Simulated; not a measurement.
# ZrS2 at 4 levels of theory: results, times and hardware

ZrS2 has 3 atoms, and is taken here with a charge of −1 and with spin multiplicity 2. A run at the CCSD(T)/def2-TZVPD level (132 basis functions) finished in 12 s, on 4 threads of an Arm Neoverse V2, building on an earlier run. Every run below took under a minute.

Neighbour distances: Zr–S 2.36 Å, S–S 2.09 Å. Single points, computed with an electronic-structure code. Settings: def2-TZVPD (132 functions); unrestricted; core potential. Each run used 4 threads of an Arm Neoverse V2.
- PBE-D4 (no search from other starts; started from an earlier run): 4.8 s; energy −843.18268 hartree
- r²SCAN-D4 (no search from other starts; started from an earlier run): 13 s; energy −843.46997 hartree
- PBE0-D4: 27 s; energy −843.21535 hartree
- CCSD(T) (10 frozen orbitals; no search from other starts; started from an earlier run): 12 s; energy −842.33491 hartree, correlation energy −0.67818 hartree

No ratio to PBE-D4 is drawn for r²SCAN-D4, PBE0-D4 or CCSD(T), because of different settings or a start from an earlier run. The highest filled level lies above zero in at least one run, where the extra charge is then held only by the finite basis. ⟨S²⟩ of the unrestricted determinant reaches 1.57, against 0.75 for a pure spin state. The T1 diagnostic reaches 0.055, so coupled cluster is less dependable here than usual.

The CCSD(T) run was launched with `dft run in.yaml --threads 4 --pin off --events-out ev --progress --plain --max-ram 3916MiB`.

Each time is the wall time of a single run on a host shared with other jobs, which makes it rough. The times of the program are those of a development build of December 2026. Unless noted, its times include a search for a lower state from other starts. Results belong to these settings; their convergence is not shown here.
